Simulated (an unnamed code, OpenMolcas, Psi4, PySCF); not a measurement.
# LiO: results and run times by method

LiO (SMILES [Li][O]) has 2 atoms, and is taken here as neutral and with spin multiplicity 4, which need not be its ground state. A run at the CCSD(T)/def2-TZVPPD level (62 basis functions) finished in 2.9 s in the unnamed code, on 1 thread of an Arm Neoverse V2.

Neighbour distances: Li–O 1.68 Å. Single points, computed with the unnamed code. Settings: unrestricted. Each run used 1 thread of an Arm Neoverse V2.

| Method | Basis | Energy (hartree) | Correlation energy (hartree) | Wall time | Notes |
| --- | --- | --- | --- | --- | --- |
| BLYP | def2-TZVPPD (62 functions) | −82.55068 | – | 3.9 s |  |
| PBE | def2-TZVPPD (62 functions) | −82.45643 | – | 3.6 s |  |
| r²SCAN | def2-TZVPPD (62 functions) | −82.52177 | – | 5.1 s |  |
| HF | def2-TZVPPD (62 functions) | −82.22935 | – | 0.64 s |  |
| B3LYP | def2-TZVPPD (62 functions) | −82.57311 | – | 2.6 s |  |
| PBE0 | def2-TZVPPD (62 functions) | −82.47027 | – | 2.9 s |  |
| ωB97M-V | def2-TZVPPD (62 functions) | −82.53326 | – | 22 s |  |
| B2PLYP | def2-TZVPPD (62 functions) | −82.51481 | – | 3.6 s | 1 frozen orbital |
| MP2 | def2-TZVPPD (62 functions) | −82.40431 | −0.17495 | 0.74 s | 1 frozen orbital |
| RPA@PBE | def2-TZVPPD (62 functions) | −82.57310 | −0.35359 | 6.9 s | 1 frozen orbital |
| CCSD(T) | def2-TZVPPD (62 functions) | −82.42927 | −0.19992 | 2.9 s | 1 frozen orbital |
| CCSDT | STO-3G (10 functions) | −81.13784 | −0.00681 | 0.58 s | 1 frozen orbital |
| CCSDT(Q) | STO-3G (10 functions) | −81.13784 | −0.00681 | 1.2 s | 1 frozen orbital |
| CCSDTQ | STO-3G (10 functions) | −81.13784 | −0.00681 | 16 s | 1 frozen orbital |
| full CI | STO-3G (10 functions) | −81.13784 | – | 0.44 s | 1 frozen orbital |

No ratio to PBE/def2-TZVPPD is drawn for the higher levels, because of different settings or searches for a lower state. MP2/def2-TZVPPD gives 88 % of the correlation energy of CCSD(T)/def2-TZVPPD.

The geometry is the same as above. Single points, run with Psi4 1.11. Settings: def2-TZVPPD (62 functions); unrestricted. Each run used 1 thread of an Intel Xeon at 2.5 GHz (Skylake/Cascade Lake).

| Method | Energy (hartree) | Correlation energy (hartree) | Dipole (D) | Notes |
| --- | --- | --- | --- | --- |
| PBE | −82.45643 | – | 2.65 |  |
| r²SCAN | −82.52177 | – | 3.00 | also forces |
| HF | −82.22935 | – | 3.59 |  |
| ωB97M-V | −82.53327 | – | 2.34 |  |
| B2PLYP | −82.51481 | – | – | 1 frozen orbital; density fitting for correlation |
| MP2 | −82.40431 | −0.17495 | – | 1 frozen orbital |
| MP3 | −82.42347 | −0.19412 | – | 1 frozen orbital |
| CCSD(T) | −82.42927 | −0.19992 | – | 1 frozen orbital |

MP2 gives 88 % of the correlation energy of CCSD(T).

The geometry is the same as above. Single points, computed with PySCF 2.14.0. Settings: def2-TZVPPD (62 functions); unrestricted. Hardware for each run: 1 thread of an Arm Neoverse V2.

| Method | Energy (hartree) | Correlation energy (hartree) | Dipole (D) | Notes |
| --- | --- | --- | --- | --- |
| PBE | −82.45643 | – | 2.65 |  |
| r²SCAN | −82.52177 | – | 3.00 |  |
| B3LYP | −82.57311 | – | 2.78 |  |
| B2PLYP | −82.51481 | – | – | 1 frozen orbital |
| CCSD(T) | −82.42927 | −0.19992 | – | 1 frozen orbital |

The geometry is the same as above. Single points, computed with OpenMolcas 26.06. Settings: def2-TZVPPD (62 functions). Each run used 1 thread of an Arm Neoverse V1.

| Method | Energy (hartree) | Dipole (D) | Notes |
| --- | --- | --- | --- |
| PBE | −82.45643 | 2.65 | unrestricted |
| r²SCAN | −82.52176 | 3.00 | unrestricted |
| HF | −82.22935 | 3.59 | unrestricted |
| PBE0 | −82.47027 | 2.92 | unrestricted |
| CCSD(T) | −82.42914 | – | 1 frozen orbital; restricted open-shell |

The CCSD(T)/def2-TZVPPD (unnamed code) run was launched with `dft run run.yaml --threads 1 --pin off --max-ram 3480MiB --events-out events.jsonl --progress --plain --runs-dir runs`.

Times are wall-clock times, each measured once on a shared host, where other jobs can slow it. The times of the unnamed code are those of a development build of December 2026. Unless noted, its times include a search for a lower state from other starts. Results belong to these settings; their convergence is not shown here.
